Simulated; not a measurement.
# Timings for AlGeNH6: HF and r²SCAN

AlGeNH6 has 9 atoms, and is taken here as neutral and with spin multiplicity 1. A run at the r²SCAN-D4/def2-SVP level (94 basis functions) took 6.0 s, on 1 thread of an AMD EPYC (Zen 3).

Neighbour distances include: Al–Ge 2.60 Å, Al–N 1.78 Å, Ge–H 1.62 to 1.83 Å, Al–H 1.54 to 1.74 Å. Single points, computed with an electronic-structure code. Each one ran with 1 thread of an AMD EPYC (Zen 3).

| Method | Basis | Energy (hartree) | HOMO–LUMO gap (eV) | Wall time | Notes |
| --- | --- | --- | --- | --- | --- |
| r²SCAN-D4 | def2-SVP (94 functions) | −2377.35024 | 3.99 | 6.0 s | no search from other starts |
| HF | STO-3G (38 functions) | −2347.93604 | – | 0.72 s |  |

No ratio is drawn from the two times, since the runs differ in settings.

The r²SCAN-D4/def2-SVP run was launched with `dft run input.yaml --threads 1 --pin off --max-ram 2610MiB --events-out events.jsonl --progress --plain --runs-dir runs`.

Each time is the wall time of a single run on a shared host, where other jobs can slow it. The program was a development build of December 2026, and later builds may differ in speed. Unless noted, its times include a search for a lower state from other starts. The results hold for the settings shown, and need not be converged.
